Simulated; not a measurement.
# Timings for AlH2SO: PBE, CCSD(T) and more

AlH2SO (SMILES [OH][AlH][S-]) has 5 atoms, and is taken here with a charge of −1 and with spin multiplicity 1. A run at the CCSD(T)/def2-TZVPPD level (173 basis functions) took 27 s, on 2 threads of an Arm Neoverse V1. Every run below took under a minute.

Neighbour distances: Al–S 2.09 Å, Al–O 1.75 Å, Al–H 1.61 Å, O–H 0.96 Å. Single points, computed with an electronic-structure code. Settings: def2-TZVPPD (173 functions). Each one ran with 2 threads of an Arm Neoverse V1.

| Method | Energy (hartree) | Correlation energy (hartree) | HOMO–LUMO gap (eV) | Wall time | Notes |
| --- | --- | --- | --- | --- | --- |
| PBE-D4 | −716.88096 | – | – | 1.9 s |  |
| r²SCAN-D4 | −717.17802 | – | – | 4.6 s |  |
| B3LYP-D4 | −717.31752 | – | – | 3.2 s |  |
| PBE0-D4 | −716.93305 | – | 4.61 | 2.9 s |  |
| ωB97M-V | −717.20693 | – | – | 9.0 s |  |
| CCSD(T) | −716.23304 | −0.55660 | – | 27 s | 11 frozen orbitals |

At the same numerical settings on the same kind of machine, r²SCAN-D4 took about 2.5 times as long as PBE-D4, ωB97M-V about 4.8 times and CCSD(T) about 14 times.

The CCSD(T) run was launched with `dft run in.yaml --threads 2 --pin off --events-out ev --progress --plain --max-ram 4352MiB`.

Times are wall-clock times, each measured once on a host shared with other jobs, which makes it rough. The program was a development build of December 2026, and later builds may differ in speed. Unless noted, its times include a search for a lower state from other starts. The results hold for the settings shown, and need not be converged.
